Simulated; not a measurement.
# The cost of calculations on Ti23O48

The system is a supercell of composition Ti23O48 with a charge of −3 per cell. A run at the r²SCAN level (71 atoms, 1×1×1 shifted k mesh) took 20 s, on one NVIDIA H100 GPU and 4 threads of an AMD EPYC 7R13 (Zen 3). Every run below took under a minute.

Cell: 71 atoms, edges of 9.183, 9.183 and 8.817 Å, angles of 90°, 10.47 Å³ per atom. Single point with forces, populations and analysis of states, computed with an electronic-structure code. Settings: plane waves to 500 eV with PAW; a 1×1×1 shifted k mesh; spin-polarised; symmetry off. r²SCAN took 20 s on one NVIDIA H100 GPU and 4 threads of an AMD EPYC 7R13 (Zen 3). Result: gap 0.13 eV, largest force 0.093 eV/Å, net moment 1.00 μB.

Starting cell: 71 atoms, edges of 9.183, 9.183 and 8.817 Å, angles of 90°, 10.47 Å³ per atom. Its atoms' positions may differ from those above. Relaxation of the atoms, computed with an electronic-structure code. Further output: populations and fields on a grid. Settings: plane waves to 420 eV with PAW; a 1×1×1 shifted k mesh; spin-polarised; symmetry off. PBEsol took 31 s on one NVIDIA H100 GPU and 4 threads of an AMD EPYC 7R13 (Zen 3). Result: gap 0.07 eV, net moment 0.95 μB.

The r²SCAN run was launched with `dft run in.yaml --threads 4 --pin off --max-ram 61750MiB --runs-dir r --events-out ev --progress --plain --backend cuda --devices 0, --max-vram 37GiB`.

Times are wall-clock times, each measured once on a shared host, where other jobs can slow it. Other jobs may have used the GPU too. The times of the program are those of a development build of December 2026. With spin, its times can include a search for a lower state. Gaps lie between the cell's highest filled and lowest empty level on the k mesh. The 1×1×1 mesh is coarse, and a denser one would cost more. Results belong to these settings; their convergence is not shown here.
